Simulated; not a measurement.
# How long does CCSD(T) take for C5H7N?

C5H7N (SMILES C=CC=CC=N) has 13 atoms, and is taken here as neutral and with spin multiplicity 1. A run at the CCSD(T)/def2-TZVPP level (284 basis functions) took 4.9 min, on 4 threads of an Arm Neoverse V1.

Neighbour distances: C–N 1.27 Å, C–C 1.33 to 1.45 Å, N–H 1.02 Å, C–H 1.08 to 1.10 Å. Single points, run with an electronic-structure code. Hardware for each run: 4 threads of an Arm Neoverse V1.

| Method | Basis | Energy (hartree) | Correlation energy (hartree) | HOMO–LUMO gap (eV) | Dipole (D) | Wall time | Notes |
| --- | --- | --- | --- | --- | --- | --- | --- |
| PBE-D4 | def2-TZVPP (284 functions) | −249.22022 | – | 3.29 | 2.22 | 2.9 s | also forces |
| r²SCAN-D4 | def2-TZVPP (284 functions) | −249.38843 | – | 3.55 | 2.31 | 5.0 s | also forces |
| B3LYP-D4 | def2-TZVPP (284 functions) | −249.56288 | – | 4.70 | 2.31 | 5.0 s | also forces |
| PBE0-D4 | def2-TZVPP (284 functions) | −249.23819 | – | 5.09 | – | 3.0 s |  |
| ωB97X-V | def2-TZVPP (284 functions) | −249.45516 | – | 9.27 | – | 8.0 s |  |
| B2PLYP | def2-TZVPP (284 functions) | −249.31697 | – | – | – | 7.5 s | 6 frozen orbitals |
| MP2 | def2-QZVPP (552 functions) | −248.98200 | −1.06246 | – | – | 36 s | 6 frozen orbitals |
| CCSD(T) | def2-TZVPP (284 functions) | −248.99651 | −1.08812 | – | – | 4.9 min | 6 frozen orbitals |

With matching settings and hardware, r²SCAN-D4/def2-TZVPP took about 1.7 times as long as PBE-D4/def2-TZVPP, and B3LYP-D4/def2-TZVPP about 1.7 times. No ratio to PBE-D4/def2-TZVPP is drawn for the other higher levels, since the runs differ in settings.

The CCSD(T)/def2-TZVPP run was launched with `dft run in.yaml --threads 4 --pin off --events-out ev --progress --plain --max-ram 10444MiB`.

Times are wall-clock times, each measured once on a shared host, where other jobs can slow it. The program was a development build of December 2026, and later builds may differ in speed. Unless noted, its times include a search for a lower state from other starts. The results hold for the settings shown, and need not be converged.
